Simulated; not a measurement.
# How long does CCSD(T) take for ZrH2O3?

ZrH2O3 has 6 atoms, and is taken here as neutral and with spin multiplicity 1. A run at the CCSD(T)/def2-TZVPP level (177 basis functions) finished in 60 s, on 4 threads of an Arm Neoverse V1, building on an earlier run. Every run below took under five minutes.

Neighbour distances: Zr–O 1.95 Å, O–O 1.50 Å, Zr–H 1.89 Å, O–H 0.97 Å. Single points, run with an electronic-structure code. Settings: no search from other starts; core potential; started from an earlier run. Each one ran with 4 threads of an Arm Neoverse V1.

| Method | Basis | Energy (hartree) | Correlation energy (hartree) | HOMO–LUMO gap (eV) | Dipole (D) | Wall time | Notes |
| --- | --- | --- | --- | --- | --- | --- | --- |
| BLYP-D4 | def2-TZVP (145 functions) | −274.02582 | – | 2.70 | – | 1.4 s |  |
| PBE-D4 | def2-TZVP (145 functions) | −273.85375 | – | 2.78 | 3.24 | 1.4 s | also forces |
| r²SCAN-D4 | def2-TZVP (145 functions) | −273.97649 | – | 3.32 | – | 2.3 s |  |
| CAM-B3LYP-D4 | def2-TZVP (145 functions) | −273.94648 | – | 7.52 | – | 1.6 s |  |
| PBE0-D4 | def2-TZVP (145 functions) | −273.80212 | – | 5.15 | – | 1.6 s |  |
| CCSD(T) | def2-TZVPP (177 functions) | −273.51406 | −1.11852 | – | – | 60 s | 3 frozen orbitals |

No ratio to PBE-D4/def2-TZVP is drawn for the higher levels, since the runs differ in settings.

The CCSD(T)/def2-TZVPP run was launched with `dft run in.yaml --threads 4 --pin off --events-out ev --progress --plain --max-ram 3916MiB`.

Each time is the wall time of a single run on a shared host, where other jobs can slow it. The times of the program are those of a development build of December 2026. Results belong to these settings; their convergence is not shown here.
